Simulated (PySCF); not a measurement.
# How long does ωB97X take for LuB2H8?

LuB2H8 has 11 atoms, and is taken here with a charge of +1 and with spin multiplicity 1. A run at the ωB97X level (149 basis functions) needed 9.8 s in PySCF, on 4 threads of an Arm Neoverse V1, building on an earlier run. Every run below took under a minute.

Neighbour distances: Lu–B 2.28 Å, Lu–H 2.07 to 2.15 Å, B–H 1.20 to 1.27 Å. Single points with forces, computed with PySCF 2.14.0. Settings: Lu def2-SVP with ECP28, B def2-SVP, H def2-SVP (149 functions); density fitting; started from an earlier run. Each one ran with 4 threads of an Arm Neoverse V1.
- TPSS: 13 s; energy −1290.48726 hartree, HOMO–LUMO gap 4.55 eV
- ωB97X: 9.8 s; energy −1290.51026 hartree, HOMO–LUMO gap 10.93 eV

No cost ratio is given, because of a start from an earlier run.

The ωB97X run was launched with `OMP_NUM_THREADS=4 python run.py`.

Each time is the wall time of a single run on a shared host, where other jobs can slow it. Results belong to these settings; their convergence is not shown here.
